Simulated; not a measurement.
LiSc2Ru: results and run times by method

The system is a crystal of composition LiSc2Ru. A relaxation of cell and atoms at the r²SCAN level (4 atoms, 12×12×12 k mesh) needed 65 s, on 1 thread of an AMD EPYC 7R43 (Zen 3).

Starting cell: 4 atoms, space group Fm-3m, edges of 4.616 Å, angles of 60°, 17.38 Å³ per atom. Relaxations of cell and atoms, run with an electronic-structure code. Settings: a 12×12×12 k mesh; no spin polarisation.

Method  Basis        Relaxed volume (Å³/atom)  Gap (eV)  Wall time  Hardware
PBE     PAW, 420 eV  17.47                     none      27 s       1 thread, Arm Neoverse V2
r²SCAN  PAW, 500 eV  17.32                     none      65 s       1 thread, AMD EPYC 7R43 (Zen 3)

No cost ratio is given, since the runs differ in hardware and settings.

The r²SCAN run was launched with:
    dft run input.yaml --threads 1 --pin off --max-ram 2560MiB --backend cpu --events-out ev --progress --plain --runs-dir out

Each time is the wall time of a single run on a shared host, where other jobs can slow it. The program was a development build of December 2026, and later builds may differ in speed. The results hold for the settings shown, and need not be converged.
